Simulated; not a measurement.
# The cost of calculations on C2H5FO2Si

C2H5FO2Si (SMILES C=C(F)[SiH](O)O) has 11 atoms, and is taken here as neutral and with spin multiplicity 1. A run at the CCSD(T)/def2-TZVPP level (267 basis functions) needed 7.7 min, on 4 threads of an Arm Neoverse N1.

Neighbour distances include: Si–O 1.63 to 1.64 Å, Si–C 1.88 Å, C–F 1.36 Å, C–C 1.32 Å. Single points, run with an electronic-structure code. Each one ran with 4 threads of an Arm Neoverse N1.

| Method | Basis | Energy (hartree) | Correlation energy (hartree) | HOMO–LUMO gap (eV) | Dipole (D) | Wall time | Notes |
| --- | --- | --- | --- | --- | --- | --- | --- |
| PBE-D4 | def2-TZVPP (267 functions) | −618.73738 | – | 5.18 | 1.70 | 4.5 s | also forces |
| r²SCAN-D4 | def2-TZVPP (267 functions) | −619.05455 | – | 5.62 | 1.74 | 9.0 s | also forces |
| PBE0-D4 | def2-TZVPP (267 functions) | −618.77033 | – | 7.38 | – | 5.5 s |  |
| ωB97M-V | def2-TZVPP (267 functions) | −619.11911 | – | 11.71 | 1.76 | 20 s | also forces |
| ωB97X-V | def2-TZVPP (267 functions) | −619.08386 | – | 11.97 | – | 14 s |  |
| B2PLYP | def2-TZVPP (267 functions) | −618.90266 | – | – | – | 11 s | 10 frozen orbitals |
| MP2 | def2-QZVPP (505 functions) | −618.26569 | −1.25536 | – | – | 42 s | 10 frozen orbitals |
| CCSD(T) | def2-TZVPP (267 functions) | −618.21982 | −1.23407 | – | – | 7.7 min | 10 frozen orbitals |

At the same numerical settings on the same kind of machine, r²SCAN-D4/def2-TZVPP took about 2.0 times as long as PBE-D4/def2-TZVPP, and ωB97M-V/def2-TZVPP about 4.5 times. No ratio to PBE-D4/def2-TZVPP is drawn for the other higher levels, since the runs differ in settings.

The CCSD(T)/def2-TZVPP run was launched with `dft run in.yaml --threads 4 --pin off --events-out ev --progress --plain --max-ram 10444MiB`.

Times are wall-clock times, each measured once on a shared host, where other jobs can slow it. The times of the program are those of a development build of December 2026. Unless noted, its times include a search for a lower state from other starts. Results belong to these settings; their convergence is not shown here.
